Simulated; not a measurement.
# The cost of calculations on CH3F3Sn

CH3F3Sn has 8 atoms, and is taken here as neutral and with spin multiplicity 3, which need not be its ground state. A run at the PBE0-D4/def2-TZVP level (192 basis functions) finished in 3.3 s, on 4 threads of an AMD EPYC 7B13 (Zen 3). Every run below took under ten seconds.

Neighbour distances: Sn–C 2.20 Å, C–F 1.34 Å, Sn–H 1.71 Å. Single points, run with an electronic-structure code. Settings: def2-TZVP (192 functions); unrestricted; no search from other starts; core potential. Hardware for each run: 4 threads of an AMD EPYC 7B13 (Zen 3).

| Method | Energy (hartree) | Wall time | Notes |
| --- | --- | --- | --- |
| PBE-D4 | −553.30518 | 2.3 s | started from an earlier run |
| r²SCAN-D4 | −553.57007 | 4.0 s | started from an earlier run |
| PBE0-D4 | −553.30351 | 3.3 s |  |

No ratio to PBE-D4 is drawn for r²SCAN-D4 or PBE0-D4, because of different settings or a start from an earlier run.

The PBE0-D4 run was launched with `dft run in.yaml --threads 4 --pin off --events-out ev --progress --plain --max-ram 3916MiB`.

Times are wall-clock times, each measured once on a shared host, where other jobs can slow it. The times of the program are those of a development build of December 2026. Results belong to these settings; their convergence is not shown here.
